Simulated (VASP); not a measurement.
Hf3Au at 3 levels of theory: results, times and hardware

The system is a crystal of composition Hf3Au. A relaxation of cell and atoms at the r²SCAN level (4 atoms, 10×10×10 k mesh) took 10 min in VASP, with 1 MPI rank on an Intel Xeon Platinum 8488C (Sapphire Rapids).

Starting cell: 4 atoms, space group Pm-3m, edges of 4.351 Å, angles of 90°, 20.59 Å³ per atom. Relaxations of cell and atoms, computed with VASP 6.6.1. Settings: plane waves to 600 eV with PAW (Au, Hf_pv); no spin polarisation.

Method  k mesh    Relaxed volume (Å³/atom)  Gap (eV)  Wall time  Hardware
LDA     5×5×5     18.99                     none      30 s       1 MPI rank, Intel Xeon 6975P-C (Granite Rapids)
PBEsol  4×4×4     19.72                     none      1.9 min    1 MPI rank, Intel Xeon Platinum 8259CL (Cascade Lake)
r²SCAN  10×10×10  20.13                     none      10 min     1 MPI rank, Intel Xeon Platinum 8488C (Sapphire Rapids)

No ratio to LDA is drawn for r²SCAN, since the runs differ in hardware and settings. The time of r²SCAN includes a first step with PBE, which took 58 s.

Each step of the r²SCAN run was launched with:
    mpirun -np 1 vasp_std > vasp.out

Each time is the wall time of a single run on a shared host, where other jobs can slow it. The results hold for the settings shown, and need not be converged.
